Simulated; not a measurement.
C2H3NS at 6 levels of theory: results, times and hardware

C2H3NS (SMILES NC#CS) has 7 atoms, and is taken here as neutral and with spin multiplicity 1. A run at the CCSD(T)/def2-TZVPP level (177 basis functions) needed 35 s, on 2 threads of an Arm Neoverse V2. Every run below took under a minute.

Neighbour distances include: C–S 1.67 Å, C–N 1.33 Å, C–C 1.21 Å, S–H 1.35 Å. Single points, computed with an electronic-structure code. Settings: def2-TZVPP (177 functions). Hardware for each run: 2 threads of an Arm Neoverse V2.

Method     Energy (hartree)  Correlation energy (hartree)  HOMO–LUMO gap (eV)  Wall time  Notes
PBE-D4     −530.62426        –                             –                   1.6 s
r²SCAN-D4  −530.84732        –                             –                   3.2 s
B3LYP-D4   −530.98029        –                             –                   2.0 s
PBE0-D4    −530.65865        –                             6.99                2.1 s
ωB97M-V    −530.87832        –                             –                   6.5 s
CCSD(T)    −530.19668        −0.74464                      –                   35 s       8 frozen orbitals

At the same numerical settings on the same kind of machine, r²SCAN-D4 took about 2.0 times as long as PBE-D4, ωB97M-V about 4.1 times and CCSD(T) about 22 times.

The CCSD(T) run was launched with:
    dft run in.yaml --threads 2 --pin off --events-out ev --progress --plain --max-ram 4352MiB

Each time is the wall time of a single run on a host shared with other jobs, which makes it rough. The program was a development build of December 2026, and later builds may differ in speed. Unless noted, its times include a search for a lower state from other starts. The results hold for the settings shown, and need not be converged.
